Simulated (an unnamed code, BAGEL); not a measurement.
# C3H3NO: results and run times by method

C3H3NO (SMILES N#CC1CO1) has 8 atoms, and is taken here as neutral and with spin multiplicity 1. A run at the CCSD(T)/def2-SVP level (85 basis functions) finished in 1.4 s in the unnamed code, on 4 threads of an Intel Xeon Platinum 8488C (Sapphire Rapids).

Neighbour distances: C–O 1.41 to 1.42 Å, C–N 1.16 Å, C–C 1.45 to 1.48 Å, C–H 1.10 Å. Single points, run with the unnamed code. Each run used 4 threads of an Intel Xeon Platinum 8488C (Sapphire Rapids).

| Method | Basis | Energy (hartree) | Correlation energy (hartree) | Wall time | Notes |
| --- | --- | --- | --- | --- | --- |
| MP2 | def2-TZVPP (197 functions) | −245.58422 | −0.89474 | 1.2 s | 5 frozen orbitals |
| CCSD(T) | def2-SVP (85 functions) | −245.18142 | −0.78032 | 1.4 s | 5 frozen orbitals |

No cost ratio is given, since the runs differ in settings.

Another geometry was used too. Neighbour distances: C–O 1.39 to 1.40 Å, C–N 1.14 Å, C–C 1.43 to 1.47 Å, C–H 1.08 to 1.09 Å. Single points, run with BAGEL 1.2.2. Settings: cc-pVDZ (85 functions); density fitting with qzvpp-jkfit. Each run used 1 thread of an Intel Xeon Platinum 8581C (Emerald Rapids).

| Method | Energy (hartree) | HOMO–LUMO gap (eV) | Dipole (D) | Wall time |
| --- | --- | --- | --- | --- |
| HF | −244.61312 | 16.40 | 3.88 | 1.2 s |
| B3LYP | −246.03392 | 8.31 | 3.48 | 8.1 s |

No cost ratio is given, because of a very short run.

The CCSD(T)/def2-SVP run was launched with `dft run input.yaml --threads 4 --pin off --max-ram 8700MiB --events-out events.jsonl --progress --plain --runs-dir runs`.

Each time is the wall time of a single run on a shared host, where other jobs can slow it. The times of the unnamed code are those of a development build of December 2026. Unless noted, its times include a search for a lower state from other starts. The results hold for the settings shown, and need not be converged.
